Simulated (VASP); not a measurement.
Si7C: results and run times by method

The system is a periodic cell of composition Si7C. A run at the HSE06 level (64 atoms, 1×1×1 k mesh) took 3.2 min in VASP, on one NVIDIA H100 GPU and 1 MPI rank on an AMD EPYC 7R13 (Zen 3). Every run below took under ten minutes.

Cell: 64 atoms, space group P1, edges of 10.343 Å, angles of 90°, 17.29 Å³ per atom. Single points with forces and stress, computed with VASP 6.6.1. Settings: no spin polarisation.

Method  Basis                k mesh         Pressure (GPa)  Largest force (eV/Å)  Wall time  Hardware                                             Notes
PBEsol  PAW (C, Si), 600 eV  1×1×1 shifted  0.1             0.030                 6.6 min    1 MPI rank, Intel Xeon
HSE06   PAW (C, Si), 520 eV  1×1×1          0.0             0.345                 3.2 min    1 × NVIDIA H100 + 1 MPI rank, AMD EPYC 7R13 (Zen 3)  PRECFOCK = Fast

No cost ratio is given, since the runs differ in hardware and settings. The time of HSE06 includes a first step with PBE, which took 44 s. A busy host probably lengthened the run of HSE06.

Each step of the HSE06 run was launched with:
    mpirun -np 1 vasp_gam > vasp.out

Each time is the wall time of a single run on a host shared with other jobs, which makes it rough. Other jobs may have used the GPU too. The results hold for the settings shown, and need not be converged.
